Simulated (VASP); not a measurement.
# Timings for Sr2NH3O6: PBE and r²SCAN

The system is a disordered cell of composition Sr2NH3O6. A run at the r²SCAN level (12 atoms, 4×4×3 shifted k mesh) took 8.2 min in VASP, with 1 MPI rank on an AMD EPYC 9R45 (Zen 5). Every run below took under ten minutes.

Cell: 12 atoms, edges of 5.226, 4.769 and 5.829 Å, angles of 89.5°, 79.7° and 92.2°, 11.90 Å³ per atom. Single point with forces and stress, run with VASP 6.6.1. Settings: plane waves to 520 eV with PAW (H, N, O, Sr_sv); a 3×3×3 k mesh; no spin polarisation. PBE took 1.8 min with 1 MPI rank on an Intel Xeon. Result: no gap, pressure 1.2 GPa, largest force 3.847 eV/Å.

The forces show that the atoms are well away from equilibrium.

Cell: 12 atoms, edges of 5.226, 4.769 and 5.829 Å, angles of 89.5°, 79.7° and 92.2°, 11.90 Å³ per atom. Its atoms' positions may differ from those above. Single point with forces, stress and fields on a grid, computed with VASP 6.6.1. Settings: plane waves to 520 eV with PAW (H, N, O, Sr_sv); a 4×4×3 shifted k mesh; no spin polarisation. r²SCAN took 8.2 min with 1 MPI rank on an AMD EPYC 9R45 (Zen 5). Result: no gap, pressure −4.7 GPa, largest force 3.662 eV/Å.

The forces show that the atoms are well away from equilibrium. The time of r²SCAN includes a first step with PBE, which took 2.0 min. A busy host probably lengthened the run of r²SCAN.

Each step of the r²SCAN run was launched with `mpirun -np 1 vasp_std > vasp.out`.

Times are wall-clock times, each measured once on a shared host, where other jobs can slow it. The results hold for the settings shown, and need not be converged.
